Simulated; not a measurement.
C3H10OSn: results and run times by method

C3H10OSn has 15 atoms, and is taken here as neutral and with spin multiplicity 1. A run at the r²SCAN-D4/def2-SVP level (132 basis functions) finished in 2.4 s, on 2 threads of an Intel Xeon at 2.7 GHz. Every run below took under ten seconds.

Neighbour distances include: Sn–C 2.26 Å, C–O 1.42 Å, C–C 1.51 Å, Sn–H 1.84 Å. No bond of normal length joins C2H6O and CH4Sn, which come within 2.40 Å. Single points, computed with an electronic-structure code. Each one ran with 2 threads of an Intel Xeon at 2.7 GHz.

Method     Basis                     Energy (hartree)  Wall time  Notes
r²SCAN-D4  def2-SVP (132 functions)  −409.64333        2.4 s      no search from other starts; core potential
HF         STO-3G (57 functions)     −6155.12337       0.73 s

No ratio is drawn from the two times, since the runs differ in settings.

The r²SCAN-D4/def2-SVP run was launched with:
    dft run input.yaml --threads 2 --pin off --max-ram 4350MiB --events-out events.jsonl --progress --plain --runs-dir runs

Times are wall-clock times, each measured once on a host shared with other jobs, which makes it rough. The program was a development build of December 2026, and later builds may differ in speed. Unless noted, its times include a search for a lower state from other starts. Results belong to these settings; their convergence is not shown here.
